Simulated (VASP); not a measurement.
# Timings for TaWTe2Se2: PBEsol and HSE06

The system is an interface cell of composition TaWTe2Se2. A run at the HSE06 level (6 atoms, 6×6×1 k mesh) took 50 min in VASP, with 4 MPI ranks on an AMD EPYC 7R13 (Zen 3).

Cell: 6 atoms, edges of 3.436, 3.436 and 25.180 Å, angles of 90°, 90° and 120°. Single points with forces and stress, run with VASP 6.6.1. Settings: plane waves to 400 eV with PAW (Se, Ta_pv, Te, W_sv); no spin polarisation.
- PBEsol-D4 (12×12×1 mesh): 4.9 min with 1 MPI rank on an AMD EPYC (Zen 3); no gap, largest force 0.049 eV/Å
- HSE06 (6×6×1 mesh): 50 min with 4 MPI ranks on an AMD EPYC 7R13 (Zen 3); no gap, largest force 0.345 eV/Å

No cost ratio is given, since the runs differ in hardware and settings. The time of HSE06 includes a first step with PBE, which took 38 s. A busy host probably lengthened the run of HSE06.

Each step of the HSE06 run was launched with `mpirun -np 4 vasp_std > vasp.out`.

Each time is the wall time of a single run on a shared host, where other jobs can slow it. The results hold for the settings shown, and need not be converged.
